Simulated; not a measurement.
# Timings for C2H4CuNS: PBE, CCSD(T) and more

C2H4CuNS has 9 atoms, and is taken here as neutral and with spin multiplicity 1. A run at the CCSD(T)/def2-TZVP level (199 basis functions) finished in 82 s, on 4 threads of an Arm Neoverse V1, building on an earlier run. Every run below took under five minutes.

Neighbour distances include: Cu–S 2.14 Å, Cu–C 1.80 Å, C–N 1.18 to 1.41 Å, S–H 1.35 Å. Single points, run with an electronic-structure code. Settings: no search from other starts. Each run used 4 threads of an Arm Neoverse V1.

| Method | Basis | Energy (hartree) | Correlation energy (hartree) | HOMO–LUMO gap (eV) | Wall time | Notes |
| --- | --- | --- | --- | --- | --- | --- |
| LDA | def2-TZVP (199 functions) | −2166.88777 | – | 2.50 | 1.2 s | started from an earlier run |
| PBE-D4 | def2-TZVP (199 functions) | −2171.61446 | – | 2.57 | 2.1 s | started from an earlier run |
| r²SCAN-D4 | def2-TZVP (199 functions) | −2172.07121 | – | 2.94 | 4.6 s | started from an earlier run |
| HF | STO-3G (46 functions) | −2144.32552 | – | 6.90 | 0.50 s |  |
| B3LYP-D4 | def2-TZVP (199 functions) | −2172.26250 | – | 3.99 | 3.2 s | started from an earlier run |
| HSE06-D4 | def2-TZVP (199 functions) | −2171.62052 | – | 3.67 | 3.2 s | started from an earlier run |
| ωB97M-V | def2-TZVP (199 functions) | −2172.00983 | – | 8.61 | 12 s | started from an earlier run |
| B2PLYP | def2-TZVP (199 functions) | −2171.64242 | – | – | 6.0 s | 17 frozen orbitals; started from an earlier run |
| RPA@PBE | def2-TZVP (199 functions) | −2170.62246 | −1.67214 | – | 6.0 s | 17 frozen orbitals; started from an earlier run |
| CCSD(T) | def2-TZVP (199 functions) | −2170.21549 | −1.16615 | – | 82 s | 17 frozen orbitals; started from an earlier run |

No ratio to PBE-D4/def2-TZVP is drawn for the higher levels, because of a start from an earlier run.

Neighbour distances at the start include: Cu–S 2.18 Å, Cu–C 1.80 Å, C–N 1.16 to 1.39 Å, S–H 1.32 Å. Geometry optimisations, run with an electronic-structure code. Settings: def2-SVP (111 functions); no search from other starts.

| Method | Energy (hartree) | HOMO–LUMO gap (eV) | Dipole (D) | Wall time | Hardware |
| --- | --- | --- | --- | --- | --- |
| r²SCAN-D4 | −2171.53869 | 2.83 | 8.82 | 15 s | 4 threads, Arm Neoverse V1 |
| PBE0-D4 | −2171.11021 | 4.31 | 9.70 | 10 s | 2 threads, AMD EPYC 9R45 (Zen 5) |

No cost ratio is given, since the runs differ in hardware.

The CCSD(T)/def2-TZVP run was launched with `dft run in.yaml --threads 4 --pin off --events-out ev --progress --plain --max-ram 3916MiB`.

Each time is the wall time of a single run on a shared host, where other jobs can slow it. The times of the program are those of a development build of December 2026. Results belong to these settings; their convergence is not shown here.
